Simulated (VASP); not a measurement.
# AlBO3 at 2 levels of theory: results, times and hardware

The system is a periodic cell of composition AlBO3. A run at the r²SCAN level (10 atoms, 5×5×4 shifted k mesh) needed 9.2 min in VASP, with 1 MPI rank on an Intel Xeon. Every run below took under ten minutes.

Cell: 10 atoms, space group P1, edges of 4.404, 4.412 and 5.188 Å, angles of 64.9°, 115.2° and 120°, 7.61 Å³ per atom. Single points with forces and stress, run with VASP 6.6.1. Settings: a 5×5×4 shifted k mesh; no spin polarisation. Each run used 1 MPI rank on an Intel Xeon.

| Method | Basis | Gap (eV) | Pressure (GPa) | Largest force (eV/Å) | Wall time | Notes |
| --- | --- | --- | --- | --- | --- | --- |
| RPBE | PAW (Al, B, O), 600 eV | 5.80 | 23.6 | 3.835 | 2.0 min | also fields on a grid |
| r²SCAN | PAW (Al, B, O), 660 eV | 6.60 | 11.2 | 3.778 | 9.2 min |  |

No ratio is drawn from the two times, since the runs differ in settings. The forces show that the atoms are well away from equilibrium. The time of r²SCAN includes a first step with PBE, which took 2.7 min.

Each step of the r²SCAN run was launched with `mpirun -np 1 vasp_std > vasp.out`.

Times are wall-clock times, each measured once on a shared host, where other jobs can slow it. Gaps are read on the k mesh, which can miss the band edges. Results belong to these settings; their convergence is not shown here.
